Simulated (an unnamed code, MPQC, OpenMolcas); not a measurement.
CH2OS: results and run times by method

CH2OS has 5 atoms, and is taken here as neutral and with spin multiplicity 1. A run at the CCSD(T)/def2-TZVPP level (132 basis functions) needed 3.5 s in the unnamed code, on 2 threads of an AMD EPYC 9R45 (Zen 5).

Neighbour distances: C–S 1.77 Å, C–O 1.19 Å, S–H 1.34 Å, C–H 1.11 Å. The geometry need not be a minimum. Single points, run with the unnamed code.

Method     Basis                       Energy (hartree)  Correlation energy (hartree)  HOMO–LUMO gap (eV)  Wall time  Hardware                          Notes
BLYP-D4    def2-TZVPP (132 functions)  −512.76351        –                             –                   0.45 s     2 threads, AMD EPYC 9R45 (Zen 5)
PBE-D4     def2-TZVPP (132 functions)  −512.48620        –                             –                   0.45 s     2 threads, AMD EPYC 9R45 (Zen 5)
B97M-V     def2-TZVPP (132 functions)  −512.65301        –                             –                   1.6 s      2 threads, AMD EPYC 9R45 (Zen 5)
r²SCAN-D4  def2-TZVPP (132 functions)  −512.69172        –                             –                   0.85 s     2 threads, AMD EPYC 9R45 (Zen 5)
HF         STO-3G (21 functions)       −505.54736        –                             –                   0.10 s     2 threads, Arm Neoverse V1
B3LYP-D4   def2-TZVPP (132 functions)  −512.80152        –                             –                   0.60 s     2 threads, AMD EPYC 9R45 (Zen 5)
PBE0-D4    def2-TZVPP (132 functions)  −512.51254        –                             6.95                0.50 s     2 threads, AMD EPYC 9R45 (Zen 5)
ωB97M-V    def2-TZVPP (132 functions)  −512.71581        –                             –                   1.6 s      2 threads, AMD EPYC 9R45 (Zen 5)
PBE-QIDH   def2-TZVPP (132 functions)  −512.40368        –                             –                   0.90 s     2 threads, AMD EPYC 9R45 (Zen 5)  7 frozen orbitals
MP2        def2-QZVPP (244 functions)  −512.10189        −0.60999                      –                   2.5 s      2 threads, AMD EPYC 9R45 (Zen 5)  7 frozen orbitals
RPA@PBE    def2-TZVPP (132 functions)  −512.34220        −0.90892                      –                   0.85 s     2 threads, AMD EPYC 9R45 (Zen 5)  7 frozen orbitals
CCSD(T)    def2-TZVPP (132 functions)  −512.08926        −0.61381                      –                   3.5 s      2 threads, AMD EPYC 9R45 (Zen 5)  7 frozen orbitals

With matching settings and hardware, ωB97M-V/def2-TZVPP took about as long as B97M-V/def2-TZVPP, and CCSD(T)/def2-TZVPP about 2.2 times as long. No ratio to B97M-V/def2-TZVPP is drawn for the other higher levels, because of different settings or a very short run.

Another geometry was used too. Neighbour distances: C–S 1.77 Å, C–O 1.19 Å, S–H 1.33 Å, C–H 1.10 Å. Single points, computed with MPQC 2.3.1. Settings: started from an earlier run.

Method  Basis                    Energy (hartree)  Correlation energy (hartree)  HOMO–LUMO gap (eV)  Hardware                                                Notes
BLYP    def2-SVP (56 functions)  −512.47304        –                             4.53                1 thread, Arm Neoverse N1                               also forces
HF      def2-SVP (56 functions)  −511.19514        –                             14.52               1 thread, Arm Neoverse N1                               also forces
PBE0    def2-SVP (56 functions)  −512.23387        –                             7.15                1 thread, Arm Neoverse N1                               also forces
MP2     6-311G (53 functions)    −511.63543        −0.29643                      –                   1 thread, Intel Xeon at 2.5 GHz (Skylake/Cascade Lake)  7 frozen orbitals

No ratio to BLYP/def2-SVP is drawn for PBE0/def2-SVP or MP2/6-311G, because of different hardware or settings or a start from an earlier run.

The geometry is the same as just above. Single points, computed with OpenMolcas 26.06. Each one ran with 1 thread of an Arm Neoverse V1.

Method  Basis                    Energy (hartree)  Correlation energy (hartree)  HOMO–LUMO gap (eV)  Dipole (D)  Notes
BLYP    def2-SVP (56 functions)  −512.47304        –                             4.53                2.72        also forces
HF      def2-SVP (56 functions)  −511.19514        –                             14.52               3.46        also forces
PBE0    def2-SVP (56 functions)  −512.23387        –                             7.15                3.01        also forces
CCSD    6-31+G* (62 functions)   −511.83864        −0.44707                      –                   –           7 frozen orbitals

At the same numerical settings on the same kind of machine, PBE0/def2-SVP took about as long as BLYP/def2-SVP. No ratio to BLYP/def2-SVP is drawn for CCSD/6-31+G*, since the runs differ in settings.

The CCSD(T)/def2-TZVPP run was launched with:
    dft run in.yaml --threads 2 --pin off --events-out ev --progress --plain --max-ram 4352MiB

Each time is the wall time of a single run on a shared host, where other jobs can slow it. The unnamed code was a development build of December 2026, and later builds may differ in speed. Unless noted, its times include a search for a lower state from other starts. The results hold for the settings shown, and need not be converged.
